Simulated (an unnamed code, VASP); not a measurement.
# Sr3ScSb3: results and run times by method

The system is a crystal of composition Sr3ScSb3. A relaxation of cell and atoms at the r²SCAN+rVV10 level (7 atoms, 4×4×4 k mesh) finished in 36 s in the unnamed code, on 4 threads of an Arm Neoverse V1.

Starting cell: 7 atoms, space group Pm-3m, edges of 6.515 Å, angles of 90°, 39.50 Å³ per atom. Relaxation of cell and atoms, run with the unnamed code. Settings: plane waves to 500 eV with PAW; a 4×4×4 k mesh; no spin polarisation. r²SCAN+rVV10 took 36 s on 4 threads of an Arm Neoverse V1. Result: relaxed volume 41.01 Å³/atom, no gap.

The cell is the same as at the start above. Single point, computed with VASP 6.6.1. Settings: plane waves to 500 eV with PAW (Sb, Sc_sv, Sr_sv); a 4×4×4 k mesh; no spin polarisation; PBEsol. Result: no gap, pressure 0.0 GPa.

The r²SCAN+rVV10 run was launched with `dft run input.yaml --threads 4 --pin off --max-ram 4608MiB --backend cpu --events-out ev --progress --plain --runs-dir out`.

Each time is the wall time of a single run on a shared host, where other jobs can slow it. The times of the unnamed code are those of a development build of December 2026. The results hold for the settings shown, and need not be converged.
